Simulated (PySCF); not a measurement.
How long does CCSD(T) take for SnSiNH4I3?

SnSiNH4I3 has 10 atoms, and is taken here as neutral and with spin multiplicity 1. A run at the CCSD(T)/def2-SVP level (156 basis functions) took 9.8 min in PySCF, on 2 threads of an Intel Xeon Platinum 8375C (Ice Lake).

Neighbour distances include: Sn–I 2.66 to 2.67 Å, Sn–N 1.99 Å, Si–N 1.73 Å, Si–H 1.49 Å. Single points, computed with PySCF 2.14.0. Settings: density fitting; core potential. Hardware for each run: 2 threads of an Intel Xeon Platinum 8375C (Ice Lake).

Method     Basis                       Energy (hartree)  Correlation energy (hartree)  HOMO–LUMO gap (eV)  Dipole (D)  Wall time  Notes
PBE-D4     def2-TZVPP (329 functions)  −1454.04084       –                             2.64                1.12        71 s
SVWN5      def2-TZVPP (329 functions)  −1451.12133       –                             2.51                1.17        59 s
r²SCAN-D4  def2-TZVPP (329 functions)  −1454.66739       –                             3.05                1.19        98 s
B3LYP-D4   def2-TZVPP (329 functions)  −1454.69262       –                             4.15                1.15        58 s
PBE0-D4    def2-TZVPP (329 functions)  −1454.16255       –                             4.64                1.15        52 s
ωB97M-V    def2-TZVPP (329 functions)  −1454.14537       –                             8.58                1.17        3.6 min
PBE-QIDH   def2-TZVPP (329 functions)  −1453.40767       –                             –                   –           49 s       22 frozen orbitals
MP2        def2-TZVPP (329 functions)  −1451.40722       −2.13849                      –                   –           21 s       22 frozen orbitals
CCSD(T)    def2-SVP (156 functions)    −1449.85110       −0.79746                      –                   –           9.8 min    22 frozen orbitals

With matching settings and hardware, ωB97M-V/def2-TZVPP took about 3.0 times as long as PBE-D4/def2-TZVPP, PBE-QIDH/def2-TZVPP about 0.69 times and MP2/def2-TZVPP about 0.30 times. A ratio under one can come from fewer iterations or a quieter host. No ratio to PBE-D4/def2-TZVPP is drawn for CCSD(T)/def2-SVP, since the runs differ in settings.

The CCSD(T)/def2-SVP run was launched with:
    python input.py

Times are wall-clock times, each measured once on a host shared with other jobs, which makes it rough. Results belong to these settings; their convergence is not shown here.
